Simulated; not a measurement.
# What PBE and CCSD(T) cost for C4H6Br2N2Ni

C4H6Br2N2Ni has 15 atoms, and is taken here as neutral and with spin multiplicity 3, which need not be its ground state. A run at the CCSD(T)/def2-SVP level (209 basis functions) took 22 s, on one NVIDIA H100 GPU and 2 threads of an AMD EPYC 7R13 (Zen 3), building on an earlier run. Every run below took under a minute.

Neighbour distances: Ni–Br 2.34 Å, Ni–C 1.86 Å, C–N 1.18 to 1.41 Å, C–H 1.11 Å. Single points, run with an electronic-structure code. Settings: unrestricted; no search from other starts.

| Method | Basis | Energy (hartree) | Correlation energy (hartree) | Dipole (D) | Wall time | Hardware | Notes |
| --- | --- | --- | --- | --- | --- | --- | --- |
| PBE-D4 | def2-TZVP (363 functions) | −6921.03599 | – | 8.46 | 8.5 s | 1 × NVIDIA H100 + 2 threads, AMD EPYC 7R13 (Zen 3) | started from an earlier run; also forces |
| B97M-V | def2-TZVP (363 functions) | −6921.09072 | – | – | 7.5 s | 1 × NVIDIA H100 + 2 threads, AMD EPYC 7R13 (Zen 3) | started from an earlier run |
| r²SCAN-D4 | def2-TZVP (363 functions) | −6922.17222 | – | – | 6.0 s | 1 × NVIDIA H100 + 2 threads, AMD EPYC 7R13 (Zen 3) | started from an earlier run |
| HF | 6-31G (147 functions) | −6914.56685 | – | – | 21 s | 2 threads, AMD EPYC 7R13 (Zen 3) |  |
| B3LYP-D4 | 6-31G (147 functions) | −6921.32537 | – | – | 22 s | 2 threads, AMD EPYC 7R13 (Zen 3) |  |
| PBE0-D4 | def2-TZVP (363 functions) | −6921.20078 | – | – | 11 s | 1 × NVIDIA H100 + 2 threads, AMD EPYC 7R13 (Zen 3) | started from an earlier run |
| ωB97X-V | def2-TZVP (363 functions) | −6921.62751 | – | – | 10 s | 1 × NVIDIA H100 + 2 threads, AMD EPYC 7R13 (Zen 3) | started from an earlier run |
| MP2 | def2-TZVP (363 functions) | −6917.85739 | −2.13387 | – | 9.5 s | 1 × NVIDIA H100 + 2 threads, AMD EPYC 7R13 (Zen 3) | 29 frozen orbitals; started from an earlier run |
| RPA@PBE | def2-TZVP (363 functions) | −6918.77076 | −3.34815 | – | 13 s | 1 × NVIDIA H100 + 2 threads, AMD EPYC 7R13 (Zen 3) | 29 frozen orbitals; started from an earlier run |
| CCSD(T) | def2-SVP (209 functions) | −6916.34838 | −1.75691 | – | 22 s | 1 × NVIDIA H100 + 2 threads, AMD EPYC 7R13 (Zen 3) | 29 frozen orbitals; started from an earlier run |

At the same numerical settings on the same kind of machine, B3LYP-D4/6-31G took about as long as HF/6-31G. No ratio to HF/6-31G is drawn for the other higher levels, since the runs differ in hardware and settings. A busy host probably lengthened the runs of MP2/def2-TZVP and RPA@PBE/def2-TZVP.

The CCSD(T)/def2-SVP run was launched with `dft run in.yaml --threads 2 --pin off --events-out ev --progress --plain --max-ram 32768MiB --backend cuda --devices 0, --max-vram 18GiB`.

Each time is the wall time of a single run on a shared host, where other jobs can slow it. Other jobs may have used the GPU too. The times of the program are those of a development build of December 2026. Results belong to these settings; their convergence is not shown here.
